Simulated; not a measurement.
# What PBE and RPA@PBE cost for Cd4S5

Cd4S5 has 9 atoms, and is taken here as neutral and with spin multiplicity 1. A run at the RPA@PBE/def2-SVP level (214 basis functions) took 23 s, on 4 threads of an Intel Xeon at 2.5 GHz, building on an earlier run.

Neighbour distances: Cd–Cd 2.91 to 3.10 Å, Cd–S 2.36 to 2.50 Å, S–S 2.07 to 2.15 Å. Single points, run with an electronic-structure code. Settings: no search from other starts; core potential; started from an earlier run. Each run used 4 threads of an Intel Xeon at 2.5 GHz.

| Method | Basis | Energy (hartree) | Correlation energy (hartree) | HOMO–LUMO gap (eV) | Wall time | Notes |
| --- | --- | --- | --- | --- | --- | --- |
| PBE-D4 | def2-SVP (214 functions) | −2660.62483 | – | 1.61 | 7.0 s |  |
| r²SCAN-D4 | def2-TZVP (345 functions) | −2662.38391 | – | 1.86 | 28 s |  |
| PBE0-D4 | def2-SVP (214 functions) | −2660.72347 | – | 2.89 | 16 s |  |
| B2PLYP | def2-TZVP (345 functions) | −2661.05008 | – | – | 51 s | 25 frozen orbitals |
| MP2 | def2-SVP (214 functions) | −2656.59613 | −2.14194 | – | 18 s | 25 frozen orbitals |
| RPA@PBE | def2-SVP (214 functions) | −2657.33245 | −3.02709 | – | 23 s | 25 frozen orbitals |

No ratio to PBE-D4/def2-SVP is drawn for the higher levels, because of different settings or a start from an earlier run.

The RPA@PBE/def2-SVP run was launched with `dft run in.yaml --threads 4 --pin off --events-out ev --progress --plain --max-ram 4787MiB`.

Each time is the wall time of a single run on a host shared with other jobs, which makes it rough. The program was a development build of December 2026, and later builds may differ in speed. Results belong to these settings; their convergence is not shown here.
